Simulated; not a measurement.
# How long does RPA@PBE take for C5H11Te?

C5H11Te has 17 atoms, and is taken here as neutral and with spin multiplicity 2. A run at the RPA@PBE/def2-SVP level (151 basis functions) finished in 3.6 s, on 8 threads of an Arm Neoverse V2. Every run below took under ten seconds.

Neighbour distances: C–Te 2.08 to 2.21 Å, C–C 1.49 to 1.52 Å, C–H 1.10 to 1.11 Å. Single points, computed with an electronic-structure code. Settings: def2-SVP (151 functions); unrestricted; core potential. Each run used 8 threads of an Arm Neoverse V2.

| Method | Energy (hartree) | Correlation energy (hartree) | Wall time | Notes |
| --- | --- | --- | --- | --- |
| BLYP | −464.77121 | – | 1.5 s |  |
| PBE | −464.67050 | – | 1.6 s |  |
| r²SCAN | −464.94102 | – | 3.6 s |  |
| HF | −462.53623 | – | 1.8 s |  |
| B3LYP | −465.05294 | – | 2.4 s |  |
| PBE0-D4 | −464.74384 | – | 2.3 s |  |
| ωB97M-V | −464.79999 | – | 9.6 s |  |
| B2PLYP | −464.43312 | – | 2.9 s | 9 frozen orbitals |
| MP2 | −463.35855 | −0.82232 | 1.9 s | 9 frozen orbitals |
| RPA@PBE | −463.87696 | −1.39559 | 3.6 s | 9 frozen orbitals |

No ratio to PBE is drawn for the higher levels, because of different settings or searches for a lower state.

The RPA@PBE run was launched with `dft run molecule.yaml --threads 8 --pin off --max-ram 17400MiB --events-out events.jsonl --progress --plain --runs-dir runs`.

Each time is the wall time of a single run on a shared host, where other jobs can slow it. The program was a development build of December 2026, and later builds may differ in speed. Unless noted, its times include a search for a lower state from other starts. The results hold for the settings shown, and need not be converged.
